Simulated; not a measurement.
# How long does CCSD(T) take for C3H3BBe?

C3H3BBe (SMILES B=[CH][Be][C]#C) has 8 atoms, and is taken here as neutral and with spin multiplicity 1. A run at the CCSD(T)/def2-TZVP level (161 basis functions) took 46 s, on 2 threads of an Intel Xeon at 2.5 GHz (Skylake/Cascade Lake). Every run below took under a minute.

Neighbour distances include: C–C 1.22 Å, B–C 1.36 Å, Be–C 1.64 to 1.66 Å, C–H 1.08 to 1.09 Å. Single points, computed with an electronic-structure code. Hardware for each run: 2 threads of an Intel Xeon at 2.5 GHz (Skylake/Cascade Lake).
- PBE0 (def2-TZVPD, 197 functions; also forces): 8.4 s; energy −155.45442 hartree, HOMO–LUMO gap 5.37 eV, dipole 0.23 D
- CCSD(T) (def2-TZVP, 161 functions; 4 frozen orbitals): 46 s; energy −155.30574 hartree, correlation energy −0.67362 hartree

No cost ratio is given, since the runs differ in settings.

Another geometry was used too. Neighbour distances include: C–C 1.21 Å, B–C 1.37 Å, Be–C 1.66 to 1.69 Å, C–H 1.06 to 1.07 Å. Single point, computed with an electronic-structure code. Settings: def2-SVP (80 functions); no search from other starts. r²SCAN-D4 took 1.9 s on 2 threads of an Intel Xeon at 2.5 GHz (Skylake/Cascade Lake). Result: energy −155.38792 hartree, HOMO–LUMO gap 3.77 eV.

The CCSD(T)/def2-TZVP run was launched with `dft run input.yaml --threads 2 --pin off --max-ram 4350MiB --events-out events.jsonl --progress --plain --runs-dir runs`.

Each time is the wall time of a single run on a shared host, where other jobs can slow it. The times of the program are those of a development build of December 2026. Unless noted, its times include a search for a lower state from other starts. Results belong to these settings; their convergence is not shown here.
